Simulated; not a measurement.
# What HF and r²SCAN cost for CH8N3V

CH8N3V has 13 atoms, and is taken here as neutral and with spin multiplicity 1. A run at the r²SCAN-D4/def2-SVP level (127 basis functions) needed 6.3 s, on 2 threads of an Arm Neoverse V2.

Neighbour distances include: V–N 1.75 to 2.78 Å, N–N 1.34 to 1.42 Å, C–N 1.46 Å, V–H 1.52 to 1.55 Å. Single points, computed with an electronic-structure code. Each one ran with 2 threads of an Arm Neoverse V2.
- r²SCAN-D4 (def2-SVP, 127 functions; no search from other starts): 6.3 s; energy −1150.57114 hartree, HOMO–LUMO gap 0.53 eV
- HF (STO-3G, 46 functions): 0.58 s; energy −1136.28130 hartree

No ratio is drawn from the two times, since the runs differ in settings.

The r²SCAN-D4/def2-SVP run was launched with `dft run input.yaml --threads 2 --pin off --max-ram 6090MiB --events-out events.jsonl --progress --plain --runs-dir runs`.

Times are wall-clock times, each measured once on a shared host, where other jobs can slow it. The program was a development build of December 2026, and later builds may differ in speed. Unless noted, its times include a search for a lower state from other starts. The results hold for the settings shown, and need not be converged.
